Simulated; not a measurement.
# What PBE and CCSD(T) cost for TeCl4

TeCl4 has 5 atoms, and is taken here as neutral and with spin multiplicity 1. A run at the CCSD(T)/def2-SVP level (98 basis functions) finished in 3.2 s, on 4 threads of an Arm Neoverse V2, building on an earlier run.

Neighbour distances: Te–Cl 2.38 to 2.47 Å. Single points, computed with an electronic-structure code. Settings: no search from other starts; core potential; started from an earlier run. Hardware for each run: 4 threads of an Arm Neoverse V2.

| Method | Basis | Energy (hartree) | Correlation energy (hartree) | HOMO–LUMO gap (eV) | Wall time | Notes |
| --- | --- | --- | --- | --- | --- | --- |
| BLYP-D4 | def2-TZVP (198 functions) | −2108.91836 | – | 2.71 | 1.6 s |  |
| PBE-D4 | def2-TZVP (198 functions) | −2108.21501 | – | 2.76 | 1.5 s |  |
| B97M-V | def2-TZVP (198 functions) | −2108.46271 | – | 3.19 | 6.0 s |  |
| r²SCAN-D4 | def2-TZVP (198 functions) | −2108.93515 | – | 3.05 | 3.4 s |  |
| CAM-B3LYP-D4 | def2-TZVP (198 functions) | −2108.98867 | – | 6.62 | 3.0 s |  |
| r²SCAN0-D4 | def2-TZVP (198 functions) | −2108.87709 | – | 4.71 | 4.5 s |  |
| ωB97X-V | def2-TZVP (198 functions) | −2108.63466 | – | 8.52 | 6.0 s |  |
| PBE-QIDH | def2-TZVP (198 functions) | −2107.83035 | – | – | 4.5 s | 24 frozen orbitals |
| MP2 | def2-TZVP (198 functions) | −2106.29636 | −1.22937 | – | 2.2 s | 24 frozen orbitals |
| RPA@PBE | def2-TZVP (198 functions) | −2106.82603 | −1.84093 | – | 3.4 s | 24 frozen orbitals |
| CCSD(T) | def2-SVP (98 functions) | −2105.14250 | −0.73657 | – | 3.2 s | 24 frozen orbitals |

No ratio to PBE-D4/def2-TZVP is drawn for the higher levels, because of different settings or a start from an earlier run.

The CCSD(T)/def2-SVP run was launched with `dft run in.yaml --threads 4 --pin off --events-out ev --progress --plain --max-ram 3916MiB`.

Times are wall-clock times, each measured once on a shared host, where other jobs can slow it. The program was a development build of December 2026, and later builds may differ in speed. The results hold for the settings shown, and need not be converged.
